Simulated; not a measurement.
# C4H11GeN: results and run times by method

C4H11GeN (SMILES NC1C[CH]([GeH3])C1) has 17 atoms, and is taken here as neutral and with spin multiplicity 1. A run at the CCSD(T)/def2-SVP level (157 basis functions) took 2.3 min, on 2 threads of an AMD EPYC (Zen 3). Every run below took under five minutes.

Neighbour distances include: Ge–C 1.96 Å, C–N 1.44 Å, C–C 1.55 to 1.56 Å, Ge–H 1.55 Å. Single points, computed with an electronic-structure code. Each run used 2 threads of an AMD EPYC (Zen 3).
- MP2 (def2-TZVPP, 357 functions; 14 frozen orbitals): 37 s; energy −2288.88962 hartree, correlation energy −1.16418 hartree
- CCSD(T) (def2-SVP, 157 functions; 14 frozen orbitals): 2.3 min; energy −2288.29382 hartree, correlation energy −1.06571 hartree

No cost ratio is given, since the runs differ in settings.

Another geometry was used too. Neighbour distances include: Ge–C 1.97 Å, C–N 1.45 Å, C–C 1.53 Å, Ge–H 1.48 to 1.50 Å. Single point, computed with an electronic-structure code. Settings: def2-SVP (157 functions); no search from other starts. r²SCAN-D4 took 6.3 s on 2 threads of an AMD EPYC (Zen 3). Result: energy −2290.19765 hartree, HOMO–LUMO gap 6.50 eV.

The CCSD(T)/def2-SVP run was launched with `dft run input.yaml --threads 2 --pin off --max-ram 5220MiB --events-out events.jsonl --progress --plain --runs-dir runs`.

Times are wall-clock times, each measured once on a host shared with other jobs, which makes it rough. The program was a development build of December 2026, and later builds may differ in speed. Unless noted, its times include a search for a lower state from other starts. The results hold for the settings shown, and need not be converged.
